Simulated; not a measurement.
# The cost of calculations on Al48N47S

The system is a supercell of composition Al48N47S with a charge of +1 per cell. A run at the HSE06 level (96 atoms, 1×1×1 shifted k mesh) took 14 s, on one NVIDIA H100 GPU and 4 threads of an AMD EPYC 7R13 (Zen 3), building on an earlier run.

Cell: 96 atoms, edges of 10.843, 10.843 and 10.036 Å, angles of 90°, 90° and 120°, 10.65 Å³ per atom. Single points with forces, computed with an electronic-structure code. Settings: no spin polarisation. Hardware for each run: one NVIDIA H100 GPU and 4 threads of an AMD EPYC 7R13 (Zen 3).

| Method | Basis | k mesh | Gap (eV) | Largest force (eV/Å) | Wall time | Notes |
| --- | --- | --- | --- | --- | --- | --- |
| PBE | PAW, 420 eV | 2×2×2 shifted | 4.73 | 0.019 | 5.2 s | started from an earlier run; also populations and analysis of states |
| r²SCAN | PAW, 500 eV | 1×1×1 shifted | 5.79 | 0.085 | 2.4 s |  |
| HSE06 | PAW, 420 eV | 1×1×1 shifted | 6.51 | 0.081 | 14 s | started from an earlier run; also populations and analysis of states |

No ratio to PBE is drawn for r²SCAN or HSE06, since the runs differ in settings.

Each time is the wall time of a single run on a host shared with other jobs, which makes it rough. Other jobs may have used the GPU too. The program was a development build of December 2026, and later builds may differ in speed. Gaps lie between the cell's highest filled and lowest empty level on the k mesh. Results belong to these settings; their convergence is not shown here.
